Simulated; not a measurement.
# What PBE and CCSD(T) cost for AlH4TeO

AlH4TeO has 7 atoms, and is taken here with a charge of +1 and with spin multiplicity 1. A run at the CCSD(T)/def2-TZVPP level (179 basis functions) finished in 19 s, on 2 threads of an AMD EPYC 9R45 (Zen 5). Every run below took under a minute.

Neighbour distances include: Al–Te 2.62 Å, Te–O 2.00 Å, Al–O 1.71 Å, Te–H 1.67 Å. No bond of normal length joins AlH2TeO and H2, which come within 2.10 Å. Single points, computed with an electronic-structure code. Settings: def2-TZVPP (179 functions); core potential. Hardware for each run: 2 threads of an AMD EPYC 9R45 (Zen 5).
- PBE-D4: 0.70 s; energy −587.62109 hartree
- r²SCAN-D4: 1.4 s; energy −587.88363 hartree
- B3LYP-D4: 0.95 s; energy −587.96458 hartree
- PBE0-D4: 1.1 s; energy −587.65454 hartree, HOMO–LUMO gap 4.75 eV
- ωB97M-V: 3.1 s; energy −587.76108 hartree
- CCSD(T) (10 frozen orbitals): 19 s; energy −586.69595 hartree, correlation energy −0.81917 hartree

On like hardware and at like settings, ωB97M-V took about 2.3 times as long as r²SCAN-D4, and CCSD(T) about 14 times. No ratio to r²SCAN-D4 is drawn for B3LYP-D4, because of a very short run.

The CCSD(T) run was launched with `dft run in.yaml --threads 2 --pin off --events-out ev --progress --plain --max-ram 4352MiB`.

Each time is the wall time of a single run on a shared host, where other jobs can slow it. The times of the program are those of a development build of December 2026. Unless noted, its times include a search for a lower state from other starts. The results hold for the settings shown, and need not be converged.
